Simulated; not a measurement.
# What r²SCAN and CCSD(T) cost for CH3CaMgS

CH3CaMgS has 7 atoms, and is taken here with a charge of −1 and with spin multiplicity 1. A run at the CCSD(T)/def2-SVPD level (119 basis functions) took 26 s, on 2 threads of an Arm Neoverse V2. Every run below took under a minute.

Neighbour distances include: Ca–S 2.64 Å, Ca–Mg 3.87 Å, Mg–S 2.28 Å, Mg–C 2.12 Å. Single points, computed with an electronic-structure code. Hardware for each run: 2 threads of an Arm Neoverse V2.

| Method | Basis | Energy (hartree) | Correlation energy (hartree) | HOMO–LUMO gap (eV) | Wall time | Notes |
| --- | --- | --- | --- | --- | --- | --- |
| PBE0 | def2-TZVPD (181 functions) | −1315.43300 | – | 1.93 | 6.9 s | also forces |
| MP2 | def2-TZVPPD (210 functions) | −1314.41732 | −0.77852 | – | 7.5 s | 12 frozen orbitals |
| CCSD(T) | def2-SVPD (119 functions) | −1313.85417 | −0.53986 | – | 26 s | 12 frozen orbitals |

No ratio to PBE0/def2-TZVPD is drawn for MP2/def2-TZVPPD or CCSD(T)/def2-SVPD, since the runs differ in settings.

Another geometry was used too. Neighbour distances include: Ca–S 2.58 Å, Ca–Mg 2.80 Å, Mg–S 2.37 Å, Mg–C 2.18 Å. Single point, run with an electronic-structure code. Settings: def2-SVPD (119 functions); no search from other starts. r²SCAN-D4 took 3.3 s on 2 threads of an Arm Neoverse V2. Result: energy −1315.45117 hartree.

The CCSD(T)/def2-SVPD run was launched with `dft run input.yaml --threads 2 --pin off --max-ram 4350MiB --events-out events.jsonl --progress --plain --runs-dir runs`.

Each time is the wall time of a single run on a shared host, where other jobs can slow it. The times of the program are those of a development build of December 2026. Unless noted, its times include a search for a lower state from other starts. The results hold for the settings shown, and need not be converged.
